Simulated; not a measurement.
How long does MP2 take for CH2BCl2O?

CH2BCl2O has 7 atoms, and is taken here as neutral and with spin multiplicity 2. A run at the MP2/def2-SVP level (88 basis functions) finished in 1.4 s, on 1 thread of an Intel Xeon Platinum 8488C (Sapphire Rapids). Every run below took under a minute.

Neighbour distances: B–Cl 1.75 to 1.77 Å, C–O 1.35 Å, B–O 1.35 Å, C–H 1.09 Å. Single points, computed with an electronic-structure code. Settings: def2-SVP (88 functions); unrestricted. Each one ran with 1 thread of an Intel Xeon Platinum 8488C (Sapphire Rapids).

Method   Energy (hartree)  Correlation energy (hartree)  Wall time  Notes
PBE      −1058.91175       –                             2.4 s
r²SCAN   −1059.32945       –                             4.8 s
HF       −1057.27067       –                             1.2 s
B3LYP    −1059.48848       –                             3.3 s
ωB97M-V  −1059.36830       –                             11 s
MP2      −1057.91097       −0.64030                      1.4 s      13 frozen orbitals

No ratio to PBE is drawn for the higher levels, because of searches for a lower state.

The MP2 run was launched with:
    dft run molecule.yaml --threads 1 --pin off --max-ram 3480MiB --events-out events.jsonl --progress --plain --runs-dir runs

Each time is the wall time of a single run on a host shared with other jobs, which makes it rough. The program was a development build of December 2026, and later builds may differ in speed. Unless noted, its times include a search for a lower state from other starts. The results hold for the settings shown, and need not be converged.
